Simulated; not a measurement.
# The cost of calculations on C2H8Ge2Si

C2H8Ge2Si (SMILES C#[C][GeH]([SiH3])[GeH3]) has 13 atoms, and is taken here as neutral and with spin multiplicity 1. A run at the CCSD(T)/def2-SVP level (150 basis functions) took 1.9 min, on 2 threads of an AMD EPYC (Zen 3). Every run below took under five minutes.

Neighbour distances include: Ge–Ge 2.45 Å, Ge–Si 2.41 Å, Ge–C 1.92 Å, C–C 1.22 Å. Single points, computed with an electronic-structure code. Hardware for each run: 2 threads of an AMD EPYC (Zen 3).

| Method | Basis | Energy (hartree) | Correlation energy (hartree) | Wall time | Notes |
| --- | --- | --- | --- | --- | --- |
| MP2 | def2-TZVPP (312 functions) | −4520.99482 | −0.95020 | 35 s | 25 frozen orbitals |
| CCSD(T) | def2-SVP (150 functions) | −4520.21897 | −0.89489 | 1.9 min | 25 frozen orbitals |

No cost ratio is given, since the runs differ in settings.

Another geometry was used too. Neighbour distances include: Ge–Ge 2.40 Å, Ge–Si 2.35 Å, Ge–C 1.91 Å, C–C 1.20 Å. Single point, run with an electronic-structure code. Settings: def2-SVP (150 functions); no search from other starts. r²SCAN-D4 took 6.0 s on 2 threads of an AMD EPYC (Zen 3). Result: energy −4523.69051 hartree, HOMO–LUMO gap 5.86 eV.

The CCSD(T)/def2-SVP run was launched with `dft run input.yaml --threads 2 --pin off --max-ram 5220MiB --events-out events.jsonl --progress --plain --runs-dir runs`.

Each time is the wall time of a single run on a host shared with other jobs, which makes it rough. The program was a development build of December 2026, and later builds may differ in speed. Unless noted, its times include a search for a lower state from other starts. Results belong to these settings; their convergence is not shown here.
